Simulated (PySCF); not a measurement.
# Timings for CH3ClF2STi: PBE, B2PLYP and more

CH3ClF2STi (SMILES C[S][Ti]([F])([F])[Cl]) has 9 atoms, and is taken here as neutral and with spin multiplicity 1. A run at the B2PLYP/def2-SVPD level (178 basis functions) needed 1.9 min in PySCF, on 1 thread of an Intel Xeon at 2.7 GHz. Every run below took under ten minutes.

Neighbour distances include: Ti–Cl 2.19 Å, Ti–S 2.24 Å, Ti–F 1.74 to 1.75 Å, C–S 1.82 Å. Single points, run with PySCF 2.14.0.

| Method | Basis | Energy (hartree) | HOMO–LUMO gap (eV) | Dipole (D) | Wall time | Hardware | Notes |
| --- | --- | --- | --- | --- | --- | --- | --- |
| PBE | STO-3G (54 functions) | −1925.46688 | 4.82 | 2.13 | 36 s | 1 thread, Intel Xeon at 2.7 GHz | also forces |
| HF | 3-21G (86 functions) | −1934.56262 | 11.13 | 2.26 | 2.1 s | 1 thread, Intel Xeon Platinum 8259CL (Cascade Lake) |  |
| B3LYP | 6-31G* (118 functions) | −1947.64719 | 4.29 | 2.13 | 50 s | 1 thread, Intel Xeon Platinum 8259CL (Cascade Lake) |  |
| PBE0 | def2-SVP (124 functions) | −1946.41220 | 4.69 | 2.22 | 1.9 min | 1 thread, Intel Xeon at 2.7 GHz | also forces |
| ωB97M-V | 6-31G* (118 functions) | −1947.41765 | 9.02 | 2.02 | 7.3 min | 1 thread, Intel Xeon Platinum 8259CL (Cascade Lake) |  |
| B2PLYP | 6-31G* (118 functions) | −1946.91167 | – | – | 56 s | 1 thread, Intel Xeon Platinum 8259CL (Cascade Lake) | 18 frozen orbitals |
| B2PLYP | def2-SVPD (178 functions) | −1946.52471 | – | – | 1.9 min | 1 thread, Intel Xeon at 2.7 GHz | 18 frozen orbitals |

With matching settings and hardware, B2PLYP/6-31G* took about 1.1 times as long as B3LYP/6-31G*. No ratio to B3LYP/6-31G* is drawn for B2PLYP/def2-SVPD, since the runs differ in hardware and settings.

The B2PLYP/def2-SVPD run was launched with `OMP_NUM_THREADS=1 python run.py`.

Times are wall-clock times, each measured once on a host shared with other jobs, which makes it rough. Results belong to these settings; their convergence is not shown here.
